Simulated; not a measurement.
# V2O7: results and run times by method

V2O7 has 9 atoms, and is taken here with a charge of −4 and with spin multiplicity 3, which need not be its ground state. A run at the PBE0-D4/def2-SVP level (160 basis functions) needed 73 s, on 4 threads of an Arm Neoverse N1.

Neighbour distances: V–V 3.73 Å, V–O 1.70 to 1.86 Å. Single points, run with an electronic-structure code. Settings: def2-SVP (160 functions); unrestricted; no search from other starts. Hardware for each run: 4 threads of an Arm Neoverse N1.
- PBE-D4 (started from an earlier run): 31 s; energy −2412.66904 hartree
- r²SCAN-D4 (started from an earlier run): 73 s; energy −2413.29347 hartree
- PBE0-D4: 73 s; energy −2412.51559 hartree

No ratio to PBE-D4 is drawn for r²SCAN-D4 or PBE0-D4, because of different settings or a start from an earlier run. The highest filled level lies above zero in at least one run, where the extra charge is then held only by the finite basis.

The PBE0-D4 run was launched with `dft run in.yaml --threads 4 --pin off --events-out ev --progress --plain --max-ram 4787MiB`.

Each time is the wall time of a single run on a shared host, where other jobs can slow it. The program was a development build of December 2026, and later builds may differ in speed. Results belong to these settings; their convergence is not shown here.
